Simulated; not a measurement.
# Timings for KBi5: PBE, RPA@PBE and more

KBi5 has 6 atoms, and is taken here with a charge of +1 and with spin multiplicity 2. A run at the RPA@PBE/def2-TZVP level (283 basis functions) finished in 39 s, on 4 threads of an Arm Neoverse V1, building on an earlier run. Every run below took under a minute.

Neighbour distances: Bi–Bi 3.01 to 3.05 Å, K–Bi 3.76 Å. Single points, run with an electronic-structure code. Settings: def2-TZVP (283 functions); unrestricted; no search from other starts; core potential; started from an earlier run. Each one ran with 4 threads of an Arm Neoverse V1.

| Method | Energy (hartree) | Correlation energy (hartree) | Wall time | Notes |
| --- | --- | --- | --- | --- |
| PBE-D4 | −1673.13661 | – | 14 s | also forces |
| B97M-V | −1672.97525 | – | 50 s |  |
| r²SCAN-D4 | −1673.65444 | – | 31 s |  |
| LC-ωPBE | −1673.14538 | – | 56 s |  |
| PBE0-D4 | −1673.04461 | – | 32 s |  |
| MP2 | −1669.32677 | −2.30685 | 47 s | 25 frozen orbitals |
| RPA@PBE | −1669.77851 | −2.84937 | 39 s | 25 frozen orbitals |

No ratio to PBE-D4 is drawn for the higher levels, since the runs differ in settings. ⟨S²⟩ of the unrestricted determinant reaches 1.42, against 0.75 for a pure spin state.

The RPA@PBE run was launched with `dft run in.yaml --threads 4 --pin off --events-out ev --progress --plain --max-ram 4787MiB`.

Times are wall-clock times, each measured once on a host shared with other jobs, which makes it rough. The times of the program are those of a development build of December 2026. The results hold for the settings shown, and need not be converged.
